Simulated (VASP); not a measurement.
# Timings for NbCd3: PBE and r²SCAN

The system is a crystal of composition NbCd3. A run at the r²SCAN level (4 atoms, 12×12×4 k mesh) took 9.8 min in VASP, with 1 MPI rank on an AMD EPYC (Zen 3). Every run below took under ten minutes.

Cell: 4 atoms, space group P4/mmm, edges of 2.954, 2.954 and 9.310 Å, angles of 90°, 20.30 Å³ per atom. Single points with forces and stress, run with VASP 6.6.1. Settings: a 12×12×4 k mesh; no spin polarisation.

| Method | Basis | Gap (eV) | Pressure (GPa) | Largest force (eV/Å) | Wall time | Hardware | Notes |
| --- | --- | --- | --- | --- | --- | --- | --- |
| PBE | PAW (Cd, Nb_sv), 500 eV | none | 0.3 | 0.002 | 2.3 min | 1 MPI rank, AMD EPYC (Zen 5) | also fields on a grid |
| r²SCAN | PAW (Cd, Nb_sv), 550 eV | none | −2.0 | 0.035 | 9.8 min | 1 MPI rank, AMD EPYC (Zen 3) |  |

No cost ratio is given, since the runs differ in hardware and settings. The time of r²SCAN includes a first step with PBE, which took 2.9 min.

Each step of the r²SCAN run was launched with `mpirun -np 1 vasp_std > vasp.out`.

Each time is the wall time of a single run on a shared host, where other jobs can slow it. Results belong to these settings; their convergence is not shown here.
